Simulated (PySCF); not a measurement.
# Timings for C5H9BF2O: CAM-B3LYP and PBE0

C5H9BF2O (SMILES FC(F)OB1CCCC1) has 18 atoms, and is taken here as neutral and with spin multiplicity 1. An NMR calculation at the PBE0/pcSseg-1 level (198 basis functions) needed 54 s in PySCF, on 1 thread of an Arm Neoverse N1. Every run below took under five minutes.

Neighbour distances include: C–F 1.33 to 1.35 Å, C–O 1.36 Å, B–O 1.37 Å, C–C 1.53 to 1.54 Å. NMR calculations, run with PySCF 2.14.0 (with in-house routines). Settings: pcSseg-1 (198 functions); density fitting. Hardware for each run: 1 thread of an Arm Neoverse N1.
- CAM-B3LYP: 73 s; mean C shielding 138.5 ppm, mean H shielding 29.52 ppm, HOMO–LUMO gap 10.74 eV
- PBE0 (continuum solvent, water): 54 s; mean C shielding 141.0 ppm, mean H shielding 29.34 ppm, HOMO–LUMO gap 8.20 eV

No cost ratio is given, since the runs differ in settings.

Times are wall-clock times, each measured once on a shared host, where other jobs can slow it. The results hold for the settings shown, and need not be converged.
